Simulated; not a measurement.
# C2H7BMg: results and run times by method

C2H7BMg has 11 atoms, and is taken here as neutral and with spin multiplicity 1. A run at the CCSD(T)/def2-SVP level (95 basis functions) finished in 6.3 s, on 2 threads of an Arm Neoverse V1.

Neighbour distances include: Mg–C 2.33 Å, Mg–B 2.19 Å, C–C 1.54 Å, B–C 1.56 to 1.73 Å. Single points, run with an electronic-structure code. Hardware for each run: 2 threads of an Arm Neoverse V1.
- MP2 (def2-TZVPP, 223 functions; 4 frozen orbitals): 3.9 s; energy −304.78816 hartree, correlation energy −0.68539 hartree
- CCSD(T) (def2-SVP, 95 functions; 4 frozen orbitals): 6.3 s; energy −304.42022 hartree, correlation energy −0.50244 hartree

No cost ratio is given, since the runs differ in settings.

Another geometry was used too. Neighbour distances include: Mg–C 2.28 Å, Mg–B 2.14 Å, C–C 1.50 Å, B–C 1.57 to 1.73 Å. Single point, run with an electronic-structure code. Settings: def2-SVP (95 functions); no search from other starts. r²SCAN-D4 took 1.9 s on 2 threads of an Arm Neoverse V1. Result: energy −305.07947 hartree.

The CCSD(T)/def2-SVP run was launched with `dft run input.yaml --threads 2 --pin off --max-ram 4350MiB --events-out events.jsonl --progress --plain --runs-dir runs`.

Each time is the wall time of a single run on a host shared with other jobs, which makes it rough. The times of the program are those of a development build of December 2026. Unless noted, its times include a search for a lower state from other starts. The results hold for the settings shown, and need not be converged.
